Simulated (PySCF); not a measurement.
# What KT2 and B3LYP cost for C4H8OSi

C4H8OSi (SMILES C=CC(=C)O[SiH3]) has 14 atoms, and is taken here as neutral and with spin multiplicity 1. An NMR calculation at the B3LYP/pcSseg-1 level (149 basis functions) took 13 s in PySCF, on 1 thread of an Arm Neoverse V1.

Neighbour distances include: Si–O 1.68 Å, C–O 1.35 Å, C–C 1.34 to 1.46 Å, Si–H 1.49 Å. NMR calculations, computed with PySCF 2.14.0 (with in-house routines). Settings: pcSseg-1 (149 functions); density fitting. Each one ran with 1 thread of an Arm Neoverse V1.
- KT2: 23 s; mean C shielding 61.5 ppm, mean H shielding 26.15 ppm, HOMO–LUMO gap 3.92 eV
- KT3: 22 s; mean C shielding 62.4 ppm, mean H shielding 26.38 ppm, HOMO–LUMO gap 3.93 eV
- B3LYP: 13 s; mean C shielding 47.7 ppm, mean H shielding 26.35 ppm, HOMO–LUMO gap 5.43 eV
- PBE0: 13 s; mean C shielding 53.1 ppm, mean H shielding 26.12 ppm, HOMO–LUMO gap 5.84 eV
- mPW1PW91: 13 s; mean C shielding 52.2 ppm, mean H shielding 26.20 ppm, HOMO–LUMO gap 5.84 eV

On like hardware and at like settings, PBE0 took about 0.56 times as long as KT2. A ratio under one can come from fewer iterations or a quieter host.

Each time is the wall time of a single run on a host shared with other jobs, which makes it rough. Results belong to these settings; their convergence is not shown here.
